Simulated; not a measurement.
# The cost of calculations on Be2O2

Be2O2 has 4 atoms, and is taken here with a charge of −1 and with spin multiplicity 2. A run at the CCSD(T)/def2-TZVPD level (124 basis functions) finished in 20 s, on 4 threads of an AMD EPYC 7B13 (Zen 3), building on an earlier run. Every run below took under a minute.

Neighbour distances: Be–O 1.50 Å, Be–Be 1.74 Å. Single points, computed with an electronic-structure code. Settings: def2-TZVPD (124 functions); unrestricted. Each run used 4 threads of an AMD EPYC 7B13 (Zen 3).
- PBE-D4 (no search from other starts; started from an earlier run): 0.85 s; energy −179.94964 hartree
- r²SCAN-D4 (no search from other starts; started from an earlier run): 1.7 s; energy −180.07124 hartree
- PBE0-D4: 1.1 s; energy −179.94427 hartree
- CCSD(T) (2 frozen orbitals; no search from other starts; started from an earlier run): 20 s; energy −179.84145 hartree, correlation energy −0.65954 hartree

No ratio to PBE-D4 is drawn for r²SCAN-D4, PBE0-D4 or CCSD(T), because of different settings or a start from an earlier run. The highest filled level lies above zero in at least one run, where the extra charge is then held only by the finite basis.

The CCSD(T) run was launched with `dft run in.yaml --threads 4 --pin off --events-out ev --progress --plain --max-ram 3916MiB`.

Times are wall-clock times, each measured once on a shared host, where other jobs can slow it. The times of the program are those of a development build of December 2026. Unless noted, its times include a search for a lower state from other starts. Results belong to these settings; their convergence is not shown here.
